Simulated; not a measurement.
What PBE and r²SCAN cost for W30Co

The system is a supercell of composition W30Co. A run at the r²SCAN level (31 atoms, 2×2×2 k mesh) took 58 s, on 8 threads of an AMD EPYC 9R14 (Zen 4).

Cell: 31 atoms, edges of 9.006 Å, angles of 60°, 16.66 Å³ per atom. Single points with forces, computed with an electronic-structure code. Settings: spin-polarised. Each one ran with 8 threads of an AMD EPYC 9R14 (Zen 4).

Method  Basis                         k mesh  Gap (eV)  Largest force (eV/Å)  Net moment (μB)  Wall time
PBE     PAW (an earlier set), 420 eV  4×4×4   none      0.213                 1.60             3.5 min
r²SCAN  PAW (an earlier set), 500 eV  2×2×2   none      0.153                 2.24             58 s

No cost ratio is given, since the runs differ in settings.

The r²SCAN run was launched with:
    dft run input.yaml --threads 8 --pin off --max-ram 18841MiB --backend cpu --events-out ev --progress --plain --runs-dir out

Each time is the wall time of a single run on a shared host, where other jobs can slow it. The program was a development build of December 2026, and later builds may differ in speed. With spin, its times can include a search for a lower state. Some runs may not have reached the lowest state. Results belong to these settings; their convergence is not shown here.
